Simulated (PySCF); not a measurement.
# C9H13FO: results and run times by method

C9H13FO (SMILES CC1CC2CC1C(=O)C2CF) has 24 atoms, and is taken here as neutral and with spin multiplicity 1. An NMR calculation at the HSE06/pcSseg-1 level (252 basis functions) needed 65 s in PySCF, on 1 thread of an Intel Xeon 6975P-C (Granite Rapids). Every run below took under five minutes.

Neighbour distances: C–F 1.37 Å, C–O 1.20 Å, C–C 1.52 to 1.55 Å, C–H 1.09 to 1.10 Å. NMR calculations, computed with PySCF 2.14.0 (with in-house routines). Settings: pcSseg-1 (252 functions); density fitting; continuum solvent, benzene. Each one ran with 1 thread of an Intel Xeon 6975P-C (Granite Rapids).
- BP86: 38 s; mean C shielding 112.8 ppm, mean H shielding 29.35 ppm, HOMO–LUMO gap 3.87 eV
- HSE06: 65 s; mean C shielding 118.6 ppm, mean H shielding 29.43 ppm, HOMO–LUMO gap 5.70 eV

At the same numerical settings on the same kind of machine, HSE06 took about 1.7 times as long as BP86.

Times are wall-clock times, each measured once on a shared host, where other jobs can slow it. Results belong to these settings; their convergence is not shown here.
